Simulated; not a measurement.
# The cost of calculations on C2H6AlClS

C2H6AlClS (SMILES [CH3][Al]([Cl])[CH2]S) has 11 atoms, and is taken here as neutral and with spin multiplicity 1. A run at the r²SCAN-D4/def2-SVP level (112 basis functions) needed 1.2 s, on 2 threads of an Intel Xeon 6975P-C (Granite Rapids). Every run below took under ten seconds.

Neighbour distances include: Al–Cl 2.03 Å, C–S 1.84 Å, Al–C 1.99 to 2.01 Å, S–H 1.33 Å. Single points, computed with an electronic-structure code. Each run used 2 threads of an Intel Xeon 6975P-C (Granite Rapids).

| Method | Basis | Energy (hartree) | HOMO–LUMO gap (eV) | Wall time | Notes |
| --- | --- | --- | --- | --- | --- |
| r²SCAN-D4 | def2-SVP (112 functions) | −1180.18644 | 4.08 | 1.2 s | no search from other starts |
| HF | STO-3G (43 functions) | −1165.19373 | – | 0.14 s |  |

No ratio is drawn from the two times, since the runs differ in settings.

The r²SCAN-D4/def2-SVP run was launched with `dft run input.yaml --threads 2 --pin off --max-ram 5220MiB --events-out events.jsonl --progress --plain --runs-dir runs`.

Times are wall-clock times, each measured once on a host shared with other jobs, which makes it rough. The times of the program are those of a development build of December 2026. Unless noted, its times include a search for a lower state from other starts. The results hold for the settings shown, and need not be converged.
